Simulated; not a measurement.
# What PBEsol and r²SCAN cost for TaS2

The system is a crystal of composition TaS2. A relaxation of cell and atoms at the r²SCAN level (9 atoms, 12×12×2 k mesh) finished in 8.0 min, on 2 threads of an Intel Xeon at 2.5 GHz (Skylake/Cascade Lake). Every run below took under ten minutes.

Starting cell: 9 atoms, space group P-6m2, edges of 3.227, 3.227 and 29.106 Å, angles of 90°, 90° and 120°, 29.16 Å³ per atom. Relaxation of cell and atoms, run with an electronic-structure code. Settings: plane waves to 500 eV with PAW; a 12×12×2 k mesh; no spin polarisation. r²SCAN took 8.0 min on 2 threads of an Intel Xeon at 2.5 GHz (Skylake/Cascade Lake). Result: relaxed volume 30.66 Å³/atom, no gap.

Starting cell: 9 atoms, space group P-6m2, edges of 3.191, 3.191 and 28.756 Å, angles of 90°, 90° and 120°, 28.17 Å³ per atom. Relaxation of cell and atoms, run with an electronic-structure code. Further output: fields on a grid. Settings: plane waves to 420 eV with PAW; a 12×12×2 k mesh; no spin polarisation. PBEsol took 2.8 min on 2 threads of an Intel Xeon Platinum 8488C (Sapphire Rapids). Result: relaxed volume 29.50 Å³/atom, no gap.

The r²SCAN run was launched with `dft run input.yaml --threads 2 --pin off --max-ram 5120MiB --backend cpu --events-out ev --progress --plain --runs-dir out`.

Each time is the wall time of a single run on a shared host, where other jobs can slow it. The times of the program are those of a development build of December 2026. Results belong to these settings; their convergence is not shown here.
